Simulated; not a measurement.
# Zn3O4: results and run times by method

Zn3O4 has 7 atoms, and is taken here as neutral and with spin multiplicity 1. A run at the CCSD(T)/def2-SVP level (149 basis functions) finished in 32 s, on 4 threads of an Intel Xeon Platinum 8259CL (Cascade Lake), building on an earlier run. Every run below took under a minute.

Neighbour distances: Zn–Zn 2.65 to 2.98 Å, Zn–O 1.81 to 1.84 Å, O–O 1.51 Å. Single points, run with an electronic-structure code. Settings: no search from other starts. Each one ran with 4 threads of an Intel Xeon Platinum 8259CL (Cascade Lake).

| Method | Basis | Energy (hartree) | Correlation energy (hartree) | HOMO–LUMO gap (eV) | Dipole (D) | Wall time | Notes |
| --- | --- | --- | --- | --- | --- | --- | --- |
| PBE-D4 | def2-TZVP (268 functions) | −5638.10146 | – | 2.41 | – | 3.7 s | started from an earlier run |
| revPBE-D4 | def2-TZVP (268 functions) | −5638.75214 | – | 2.43 | – | 3.8 s | started from an earlier run |
| r²SCAN-D4 | def2-TZVP (268 functions) | −5639.00777 | – | 2.83 | 1.40 | 9.0 s | started from an earlier run; also forces |
| HF | 6-31G (117 functions) | −5631.77061 | – | 11.42 | – | 1.9 s |  |
| B3LYP-D4 | 6-31G (117 functions) | −5638.16402 | – | 4.02 | – | 3.1 s |  |
| PBE0-D4 | def2-TZVP (268 functions) | −5638.11022 | – | 4.68 | – | 13 s | started from an earlier run |
| r²SCAN0-D4 | def2-TZVP (268 functions) | −5638.81562 | – | 5.00 | – | 12 s | started from an earlier run |
| MP2 | def2-TZVP (268 functions) | −5635.13692 | −2.25005 | – | – | 11 s | 31 frozen orbitals; started from an earlier run |
| RPA@PBE | def2-TZVP (268 functions) | −5635.70670 | −3.02376 | – | – | 10 s | 31 frozen orbitals; started from an earlier run |
| CCSD(T) | def2-SVP (149 functions) | −5633.42464 | −1.65414 | – | – | 32 s | 31 frozen orbitals; started from an earlier run |

With matching settings and hardware, B3LYP-D4/6-31G took about 1.7 times as long as HF/6-31G. No ratio to HF/6-31G is drawn for the other higher levels, since the runs differ in settings.

The CCSD(T)/def2-SVP run was launched with `dft run in.yaml --threads 4 --pin off --events-out ev --progress --plain --max-ram 4787MiB`.

Each time is the wall time of a single run on a host shared with other jobs, which makes it rough. The program was a development build of December 2026, and later builds may differ in speed. Results belong to these settings; their convergence is not shown here.
